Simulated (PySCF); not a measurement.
The cost of calculations on AsH3Cl

AsH3Cl has 5 atoms, and is taken here as neutral and with spin multiplicity 2. A run at the PBE-QIDH/def2-TZVPP level (132 basis functions) took 2.5 min in PySCF, on 1 thread of an AMD EPYC (Zen 3).

Neighbour distances: As–H 1.52 Å, Cl–H 1.29 Å. No bond of normal length joins AsH2 and HCl, which come within 2.62 Å. The geometry comes from a search for a transition state. Single points, computed with PySCF 2.14.0. Settings: def2-TZVPP (132 functions); unrestricted; density fitting. Each run used 1 thread of an AMD EPYC (Zen 3).

Method     Energy (hartree)  Dipole (D)  Wall time  Notes
PBE-D4     −2697.32709       2.27        25 s
SVWN5      −2693.05694       2.45        16 s
r²SCAN-D4  −2697.81560       2.35        44 s
B3LYP-D4   −2697.92533       2.19        19 s
PBE0-D4    −2697.43226       2.31        3.0 min
ωB97M-V    −2697.69441       2.17        80 s
PBE-QIDH   −2696.97694       –           2.5 min    19 frozen orbitals

With matching settings and hardware, r²SCAN-D4 took about 1.7 times as long as PBE-D4, ωB97M-V about 3.2 times and PBE-QIDH about 6.1 times.

The PBE-QIDH run was launched with:
    python input.py

Times are wall-clock times, each measured once on a shared host, where other jobs can slow it. The results hold for the settings shown, and need not be converged.
